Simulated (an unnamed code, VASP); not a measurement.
# LaSi15O32 at 3 levels of theory: results, times and hardware

The system is a supercell of composition LaSi15O32 with a charge of −1 per cell. A run at the HSE06 level (48 atoms, 1×1×1 k mesh) needed 24 s in the unnamed code, on 8 threads of an Arm Neoverse V2, building on an earlier run.

Cell: 48 atoms, edges of 10.098 Å, angles of 119.6°, 119.6° and 90.7°, 15.27 Å³ per atom. Single points with forces, run with the unnamed code. Settings: a 1×1×1 k mesh; no spin polarisation. Each run used 8 threads of an Arm Neoverse V2.
- PBE (plane waves to 420 eV with PAW (an earlier set); started from an earlier run): 1.7 s; gap 4.78 eV, largest force 0.035 eV/Å
- r²SCAN (plane waves to 500 eV with PAW (an earlier set)): 5.8 s; gap 5.33 eV, largest force 0.561 eV/Å
- HSE06 (plane waves to 420 eV with PAW (an earlier set); started from an earlier run; also populations and analysis of states): 24 s; gap 6.46 eV, largest force 0.688 eV/Å

No ratio to PBE is drawn for r²SCAN or HSE06, since the runs differ in settings. The gap is 1.68 eV wider with HSE06 than with PBE.

The cell is the same as above. Single points with forces, stress and fields on a grid, run with VASP 6.6.1. Settings: a 1×1×1 k mesh; no spin polarisation. Each run used 1 MPI rank on an AMD EPYC (Zen 5).
- PBE (plane waves to 520 eV with PAW (La, O, Si)): largest force 0.121 eV/Å
- r²SCAN (plane waves to 580 eV with PAW (La, O, Si)): largest force 0.442 eV/Å
- HSE06 (plane waves to 520 eV with PAW (La, O, Si); PRECFOCK = Fast): largest force 0.600 eV/Å

The HSE06 (unnamed code) run was launched with `dft run input.yaml --threads 8 --pin off --max-ram 18841MiB --backend cpu --events-out ev --progress --plain --runs-dir out`.

Times are wall-clock times, each measured once on a host shared with other jobs, which makes it rough. The times of the unnamed code are those of a development build of December 2026. Gaps lie between the cell's highest filled and lowest empty level on the k mesh. The 1×1×1 mesh is coarse, and a denser one would cost more. The results hold for the settings shown, and need not be converged.
